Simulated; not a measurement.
# The cost of calculations on C2H5GaSi

C2H5GaSi has 9 atoms, and is taken here as neutral and with spin multiplicity 1. A run at the CCSD(T)/def2-SVP level (103 basis functions) took 6.0 s, on 2 threads of an Arm Neoverse V2. Every run below took under ten seconds.

Neighbour distances: Ga–C 2.01 Å, Si–C 1.71 to 1.87 Å, Si–H 1.49 Å, C–H 1.10 Å. Single points, computed with an electronic-structure code. Each one ran with 2 threads of an Arm Neoverse V2.

| Method | Basis | Energy (hartree) | Correlation energy (hartree) | HOMO–LUMO gap (eV) | Dipole (D) | Wall time | Notes |
| --- | --- | --- | --- | --- | --- | --- | --- |
| PBE0 | def2-TZVPD (216 functions) | −2293.08167 | – | 4.24 | 2.67 | 7.2 s | also forces |
| MP2 | def2-TZVPP (222 functions) | −2291.47950 | −0.66178 | – | – | 5.1 s | 16 frozen orbitals |
| CCSD(T) | def2-SVP (103 functions) | −2291.00288 | −0.62426 | – | – | 6.0 s | 16 frozen orbitals |

No ratio to PBE0/def2-TZVPD is drawn for MP2/def2-TZVPP or CCSD(T)/def2-SVP, since the runs differ in settings.

Another geometry was used too. Neighbour distances: Ga–C 2.09 Å, Si–C 1.77 to 1.90 Å, Si–H 1.47 Å, C–H 1.09 to 1.10 Å. Single point, computed with an electronic-structure code. Settings: def2-SVP (103 functions); no search from other starts. r²SCAN-D4 took 1.6 s on 2 threads of an Arm Neoverse V2. Result: energy −2293.02935 hartree.

The CCSD(T)/def2-SVP run was launched with `dft run input.yaml --threads 2 --pin off --max-ram 4350MiB --events-out events.jsonl --progress --plain --runs-dir runs`.

Each time is the wall time of a single run on a shared host, where other jobs can slow it. The program was a development build of December 2026, and later builds may differ in speed. Unless noted, its times include a search for a lower state from other starts. Results belong to these settings; their convergence is not shown here.
